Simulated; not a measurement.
The cost of calculations on Ru2Pt

Ru2Pt has 3 atoms, and is taken here with a charge of +1 and with spin multiplicity 2. A run at the PBE0-D4/def2-TZVP level (120 basis functions) finished in 2.8 min, on 4 threads of an Arm Neoverse V2. Every run below took under five minutes.

Neighbour distances: Ru–Pt 2.50 Å, Ru–Ru 2.06 Å. Single points, run with an electronic-structure code. Settings: def2-TZVP (120 functions); unrestricted; core potential. Hardware for each run: 4 threads of an Arm Neoverse V2.

Method     Energy (hartree)  Wall time  Notes
PBE-D4     −308.94787        9.0 s      no search from other starts; started from an earlier run
r²SCAN-D4  −308.95111        26 s       no search from other starts; started from an earlier run
PBE0-D4    −308.76310        2.8 min

No ratio to PBE-D4 is drawn for r²SCAN-D4 or PBE0-D4, because of different settings or a start from an earlier run. ⟨S²⟩ of the unrestricted determinant reaches 2.47, against 0.75 for a pure spin state.

The PBE0-D4 run was launched with:
    dft run in.yaml --threads 4 --pin off --events-out ev --progress --plain --max-ram 3916MiB

Each time is the wall time of a single run on a shared host, where other jobs can slow it. The times of the program are those of a development build of December 2026. Unless noted, its times include a search for a lower state from other starts. Results belong to these settings; their convergence is not shown here.
